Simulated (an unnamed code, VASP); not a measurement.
# Na3OBr: results and run times by method

The system is a crystal of composition Na3OBr. A relaxation of cell and atoms at the r²SCAN+rVV10 level (10 atoms, 6×6×4 k mesh) took 43 s in the unnamed code, on 4 threads of an Arm Neoverse V1.

Starting cell: 10 atoms, space group P6_3/mmc, edges of 6.532, 6.532 and 6.152 Å, angles of 90°, 90° and 120°, 22.73 Å³ per atom. Relaxation of cell and atoms, run with the unnamed code. Settings: plane waves to 500 eV with PAW; a 6×6×4 k mesh; no spin polarisation. r²SCAN+rVV10 took 43 s on 4 threads of an Arm Neoverse V1. Result: relaxed volume 22.01 Å³/atom, gap 0.41 eV.

Another cell: 10 atoms, space group P6_3/mmc, edges of 6.534, 6.534 and 6.159 Å, angles of 90°, 90° and 120°, 22.77 Å³ per atom. Single point with forces, stress and fields on a grid, computed with VASP 6.6.1. Settings: plane waves to 600 eV with PAW (Br, Na_pv, O); a 6×6×4 k mesh; no spin polarisation; PBEsol. Result: gap 0.05 eV, pressure 0.1 GPa, largest force 0.036 eV/Å.

The r²SCAN+rVV10 run was launched with `dft run input.yaml --threads 4 --pin off --max-ram 4608MiB --backend cpu --events-out ev --progress --plain --runs-dir out`.

Times are wall-clock times, each measured once on a shared host, where other jobs can slow it. The times of the unnamed code are those of a development build of December 2026. Gaps are read on the k mesh, which can miss the band edges. Results belong to these settings; their convergence is not shown here.
